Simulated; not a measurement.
# What PBE and r²SCAN cost for CoNi3Si8

The system is a crystal of composition CoNi3Si8. A run at the r²SCAN level (12 atoms, 10×10×4 k mesh) finished in 73 s, on 4 threads of an Arm Neoverse V2. Every run below took under five minutes.

Cell: 12 atoms, space group P4/mmm, edges of 3.837, 3.837 and 10.753 Å, angles of 90°, 13.19 Å³ per atom. Single points with forces and stress, run with an electronic-structure code. Settings: no spin polarisation.
- PBE (plane waves to 420 eV with PAW; 6×6×2 mesh): 7.3 s on 1 thread of an Intel Xeon 6975P-C (Granite Rapids); no gap, pressure 0.2 GPa, largest force 0.025 eV/Å
- PBEsol (plane waves to 420 eV with PAW; 10×10×4 mesh; also bands on a path, DOS, populations and fields on a grid): 74 s on 1 thread of an Intel Xeon 6975P-C (Granite Rapids); no gap, pressure −4.7 GPa, largest force 0.023 eV/Å
- r²SCAN (plane waves to 500 eV with PAW; 10×10×4 mesh; also bands on a path, DOS, populations and fields on a grid): 73 s on 4 threads of an Arm Neoverse V2; no gap, pressure −5.4 GPa, largest force 0.062 eV/Å

No ratio to PBE is drawn for r²SCAN, since the runs differ in hardware and settings.

The r²SCAN run was launched with `dft run input.yaml --threads 4 --pin off --max-ram 8192MiB --backend cpu --events-out ev --progress --plain --runs-dir out`.

Times are wall-clock times, each measured once on a shared host, where other jobs can slow it. The program was a development build of December 2026, and later builds may differ in speed. Results belong to these settings; their convergence is not shown here.
